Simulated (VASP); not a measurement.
# What LDA and r²SCAN cost for TaTc

The system is a crystal of composition TaTc. A run at the r²SCAN level (4 atoms, 5×5×5 k mesh) needed 1.7 min in VASP, with 1 MPI rank on an Intel Xeon. Every run below took under five minutes.

Starting cell: 4 atoms, space group Pm-3m, edges of 3.130, 4.431 and 4.431 Å, angles of 90°, 15.36 Å³ per atom. Relaxation of cell and atoms, computed with VASP 6.6.1. Settings: plane waves to 600 eV with PAW (Ta_pv, Tc_pv); an 8×6×6 k mesh; no spin polarisation. LDA took 3.8 min with 1 MPI rank on an Intel Xeon Platinum 8259CL (Cascade Lake). Result: relaxed volume 15.41 Å³/atom, no gap.

Another cell: 4 atoms, space group P4/mmm, edges of 4.017 Å, angles of 90°, 16.21 Å³ per atom. Single point with forces, stress and fields on a grid, run with VASP 6.6.1. Settings: plane waves to 520 eV with PAW (Ta_pv, Tc_pv); a 5×5×5 k mesh; no spin polarisation. r²SCAN took 1.7 min with 1 MPI rank on an Intel Xeon. Result: no gap, pressure 0.2 GPa.

The time of r²SCAN includes a first step with PBE, which took 24 s.

Each step of the r²SCAN run was launched with `mpirun -np 1 vasp_std > vasp.out`.

Times are wall-clock times, each measured once on a host shared with other jobs, which makes it rough. Results belong to these settings; their convergence is not shown here.
